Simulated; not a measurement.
# Timings for Si5Se5: PBE, MP2 and more

Si5Se5 has 10 atoms, and is taken here as neutral and with spin multiplicity 1. A run at the MP2/def2-SVP level (250 basis functions) took 31 s, on 6 threads of an Intel Xeon at 2.5 GHz, building on an earlier run.

Neighbour distances: Si–Se 2.24 to 2.57 Å, Si–Si 2.45 Å. Single points, run with an electronic-structure code. Settings: no search from other starts. Each run used 6 threads of an Intel Xeon at 2.5 GHz.

| Method | Basis | Energy (hartree) | Correlation energy (hartree) | HOMO–LUMO gap (eV) | Dipole (D) | Wall time | Notes |
| --- | --- | --- | --- | --- | --- | --- | --- |
| LDA | def2-TZVP (425 functions) | −13432.73335 | – | 1.12 | – | 13 s | started from an earlier run |
| PBE-D4 | def2-TZVP (425 functions) | −13453.04348 | – | 1.17 | 1.01 | 21 s | started from an earlier run; also forces |
| r²SCAN-D4 | def2-TZVP (425 functions) | −13455.32783 | – | 1.34 | – | 37 s | started from an earlier run |
| HF | STO-3G (135 functions) | −13296.05200 | – | 9.18 | – | 4.3 s |  |
| PBE0-D4 | def2-TZVP (425 functions) | −13453.52471 | – | 2.68 | – | 75 s | started from an earlier run |
| MP2 | def2-SVP (250 functions) | −13443.68443 | −1.60297 | – | – | 31 s | 70 frozen orbitals; started from an earlier run |

No ratio to PBE-D4/def2-TZVP is drawn for r²SCAN-D4/def2-TZVP, PBE0-D4/def2-TZVP or MP2/def2-SVP, since the runs differ in settings.

The MP2/def2-SVP run was launched with `dft run in.yaml --threads 6 --pin off --events-out ev --progress --plain --max-ram 7833MiB`.

Times are wall-clock times, each measured once on a host shared with other jobs, which makes it rough. The times of the program are those of a development build of December 2026. Results belong to these settings; their convergence is not shown here.
